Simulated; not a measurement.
Timings for CBrF2: PBE, CCSD(T) and more

CBrF2 has 4 atoms, and is taken here with a charge of −1 and with spin multiplicity 1. A run at the CCSD(T)/def2-TZVPPD level (174 basis functions) finished in 27 s, on 2 threads of an AMD EPYC 7R13 (Zen 3). Every run below took under a minute.

Neighbour distances: C–F 1.35 Å. No bond of normal length joins CF2 and Br, which come within 2.45 Å. Single points, run with an electronic-structure code. Settings: def2-TZVPPD (174 functions). Each run used 2 threads of an AMD EPYC 7R13 (Zen 3).

Method     Energy (hartree)  Correlation energy (hartree)  HOMO–LUMO gap (eV)  Wall time  Notes
PBE-D4     −2811.45271       –                             –                   1.5 s
r²SCAN-D4  −2811.94782       –                             –                   3.3 s
B3LYP-D4   −2812.09938       –                             –                   2.8 s
PBE0-D4    −2811.52981       –                             5.13                2.6 s
ωB97M-V    −2811.86314       –                             –                   7.0 s
CCSD(T)    −2810.23270       −0.98337                      –                   27 s       12 frozen orbitals

At the same numerical settings on the same kind of machine, r²SCAN-D4 took about 2.2 times as long as PBE-D4, ωB97M-V about 4.6 times and CCSD(T) about 18 times.

The CCSD(T) run was launched with:
    dft run in.yaml --threads 2 --pin off --events-out ev --progress --plain --max-ram 4352MiB

Each time is the wall time of a single run on a host shared with other jobs, which makes it rough. The program was a development build of December 2026, and later builds may differ in speed. Unless noted, its times include a search for a lower state from other starts. The results hold for the settings shown, and need not be converged.
